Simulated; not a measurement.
# CHBCl2: results and run times by method

CHBCl2 (SMILES ClB=CCl) has 5 atoms, and is taken here as neutral and with spin multiplicity 3, which need not be its ground state. A run at the PBE0/def2-TZVPD level (175 basis functions) finished in 10 s, on 1 thread of an Arm Neoverse V2. Every run below took under a minute.

Neighbour distances: C–Cl 1.76 Å, B–Cl 1.68 Å, B–C 1.40 Å, C–H 1.09 Å. Single point, computed with an electronic-structure code. Settings: def2-TZVPD (175 functions); unrestricted. PBE0 took 10 s on 1 thread of an Arm Neoverse V2. Result: energy −983.51998 hartree.

Another geometry was used too. Neighbour distances: C–Cl 1.76 Å, B–Cl 1.63 Å, B–C 1.39 Å, C–H 1.08 Å. Single point, run with an electronic-structure code. Settings: def2-SVP (69 functions); unrestricted; no search from other starts. r²SCAN-D4 took 3.3 s on 1 thread of an Arm Neoverse V2. Result: energy −983.41879 hartree.

The PBE0/def2-TZVPD run was launched with `dft run input.yaml --threads 1 --pin off --max-ram 2610MiB --events-out events.jsonl --progress --plain --runs-dir runs`.

Times are wall-clock times, each measured once on a host shared with other jobs, which makes it rough. The program was a development build of December 2026, and later builds may differ in speed. Unless noted, its times include a search for a lower state from other starts. Results belong to these settings; their convergence is not shown here.
